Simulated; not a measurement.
# What PBE and PBE0 cost for C2H6AlNO

C2H6AlNO (SMILES N[CH]([AlH2])C=O) has 11 atoms, and is taken here as neutral and with spin multiplicity 1. A geometry optimisation at the PBE0-D4/def2-SVP level (104 basis functions) finished in 53 s, on 2 threads of an Arm Neoverse V1. Every run below took under a minute.

Neighbour distances at the start include: Al–C 1.98 Å, C–O 1.28 Å, C–N 1.42 Å, C–C 1.44 Å. Geometry optimisations, run with an electronic-structure code. Settings: def2-SVP (104 functions).

| Method | Energy (hartree) | Dipole (D) | Wall time | Hardware |
| --- | --- | --- | --- | --- |
| PBE-D4 | −451.60864 | 3.05 | 15 s | 4 threads, Arm Neoverse V2 |
| PBE0-D4 | −451.64174 | 3.14 | 53 s | 2 threads, Arm Neoverse V1 |

No ratio is drawn from the two times, since the runs differ in hardware and settings.

The PBE0-D4 run was launched with `dft run input.yaml --threads 2 --pin off --max-ram 3072MiB --backend cpu --events-out ev --progress --plain --runs-dir out`.

Each time is the wall time of a single run on a shared host, where other jobs can slow it. The times of the program are those of a development build of December 2026. Unless noted, its times include a search for a lower state from other starts. Results belong to these settings; their convergence is not shown here.
